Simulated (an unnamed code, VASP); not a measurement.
# LuAsO4 at 2 levels of theory: results, times and hardware

The system is a crystal of composition LuAsO4. A relaxation of cell and atoms at the r²SCAN+rVV10 level (6 atoms, 6×6×8 k mesh) finished in 76 min in VASP, with 1 MPI rank on an Intel Xeon.

Starting cell: 6 atoms, space group Cmmm, edges of 4.762, 4.762 and 3.043 Å, angles of 90°, 90° and 93°, 11.49 Å³ per atom. Relaxation of cell and atoms, computed with VASP 6.6.1. Settings: plane waves to 660 eV with PAW (As, Lu, O); a 6×6×8 k mesh; no spin polarisation. r²SCAN+rVV10 took 76 min with 1 MPI rank on an Intel Xeon. Result: relaxed volume 11.43 Å³/atom, gap 1.14 eV.

The time of r²SCAN+rVV10 includes a first relaxation with PBE, which took 21 min.

Starting cell: 6 atoms, space group Cmmm, edges of 4.804, 4.804 and 3.218 Å, angles of 90°, 90° and 91.4°, 12.38 Å³ per atom. Relaxation of cell and atoms, computed with the unnamed code. Settings: plane waves to 420 eV with PAW; a 4×4×6 k mesh; no spin polarisation; PBEsol. Result: relaxed volume 11.49 Å³/atom, gap 0.53 eV.

Each step of the r²SCAN+rVV10 run was launched with `mpirun -np 1 vasp_std > vasp.out`.

Times are wall-clock times, each measured once on a shared host, where other jobs can slow it. Gaps are read on the k mesh, which can miss the band edges. The results hold for the settings shown, and need not be converged.
